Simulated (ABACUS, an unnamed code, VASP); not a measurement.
# Ni: results and run times by method

The system is a crystal of composition Ni. A relaxation of cell and atoms at the B3LYP level (1 atom, 7×7×7 k mesh) took 74 s in the unnamed code, on 2 threads of an Intel Xeon Platinum 8488C (Sapphire Rapids).

Starting cell: 1 atom, space group Fm-3m, edges of 2.458 Å, angles of 60°, 10.50 Å³ per atom. Relaxations of cell and atoms, computed with the unnamed code. Settings: spin-polarised.

| Method | Basis | k mesh | Relaxed volume (Å³/atom) | Gap (eV) | Net moment (μB) | Wall time | Hardware | Notes |
| --- | --- | --- | --- | --- | --- | --- | --- | --- |
| PBE-D3(BJ) | all-electron LAPW | 13×13×13 | 10.52 | none | 0.63 | 20 s | 2 threads, Arm Neoverse V2 |  |
| PBEsol-D3(BJ) | all-electron LAPW | 13×13×13 | 10.08 | none | 0.63 | 28 s | 2 threads, Arm Neoverse V2 |  |
| r²SCAN | PAW, 500 eV | 21×21×21 | 10.53 | none | 0.73 | 33 s | 2 threads, Arm Neoverse V1 |  |
| HF | PAW, 420 eV | 7×7×7 | 12.73 | none | 0.99 | 3.0 min | 2 threads, Intel Xeon Platinum 8375C (Ice Lake) |  |
| B3LYP | PAW, 420 eV | 7×7×7 | 11.18 | none | 0.85 | 74 s | 2 threads, Intel Xeon Platinum 8488C (Sapphire Rapids) |  |
| HSE06 | PAW, 420 eV | 7×7×7 | 10.81 | none | 0.99 | 1.9 min | 2 threads, Arm Neoverse V1 |  |
| PBE0 | PAW, 420 eV | 7×7×7 | 10.80 | none | 0.99 | 98 s | 2 threads, Arm Neoverse V2 | also fields on a grid |

No ratio to PBE-D3(BJ) is drawn for the higher levels, since the runs differ in hardware or settings.

The cell is the same as at the start above. Single points with populations, computed with VASP 6.6.1. Settings: plane waves to 520 eV with PAW (Ni); spin-polarised.

| Method | k mesh | Gap (eV) | Pressure (GPa) | Net moment (μB) | Notes |
| --- | --- | --- | --- | --- | --- |
| PBE | 13×13×13 | none | 8.0 | 0.62 | also bands on a path |
| revTPSS | 13×13×13 | none | −3.2 | 0.64 | also bands on a path |
| HF | 7×7×7 | none | 35.1 | 0.99 |  |
| B3LYP | 7×7×7 | none | 14.0 | 0.85 | also fields on a grid |

Another cell: 1 atom, space group Fm-3m, edges of 2.450 Å, angles of 60°, 10.40 Å³ per atom. Single points with forces and populations, run with the unnamed code. Settings: a 15×15×15 k mesh; spin-polarised.

| Method | Basis | Gap (eV) | Net moment (μB) | Wall time | Hardware |
| --- | --- | --- | --- | --- | --- |
| PBE | PAW, 420 eV | none | 0.63 | 4.3 s | 1 × NVIDIA H100 + 2 threads, AMD EPYC 7R13 (Zen 3) |
| r²SCAN | PAW, 500 eV | none | 0.71 | 2.9 s | 1 × NVIDIA GB300 + 8 threads, Arm Neoverse V2 |
| PBE0 | PAW, 420 eV | none | 0.91 | 30 s | 1 × NVIDIA H100 + 2 threads, AMD EPYC 7R13 (Zen 3) |

No ratio to PBE is drawn for r²SCAN or PBE0, because of different hardware or settings or searches for a lower state.

Cell: 1 atom, space group Fm-3m, edges of 2.458 Å, angles of 60°, 10.50 Å³ per atom. Single points with stress, computed with ABACUS 3.10.1. Settings: spin-polarised.

| Method | Basis | k mesh | Gap (eV) | Pressure (GPa) | Net moment (μB) |
| --- | --- | --- | --- | --- | --- |
| PBE | SG15 ONCV 1.2 PBE, 1333 eV | 10×10×10 | none | 9.8 | 0.69 |
| r²SCAN | SG15 ONCV 1.2 PBE, 1537 eV | 8×8×8 | none | −0.7 | 0.70 |

The B3LYP (unnamed code) run was launched with `dft run input.yaml --threads 2 --pin off --max-ram 5632MiB --backend cpu --events-out ev --progress --plain --runs-dir out`.

Each time is the wall time of a single run on a shared host, where other jobs can slow it. Other jobs may have used the GPU too. The times of the unnamed code are those of a development build of December 2026. With spin, its times can include a search for a lower state. Some runs may not have reached the lowest state. The results hold for the settings shown, and need not be converged.
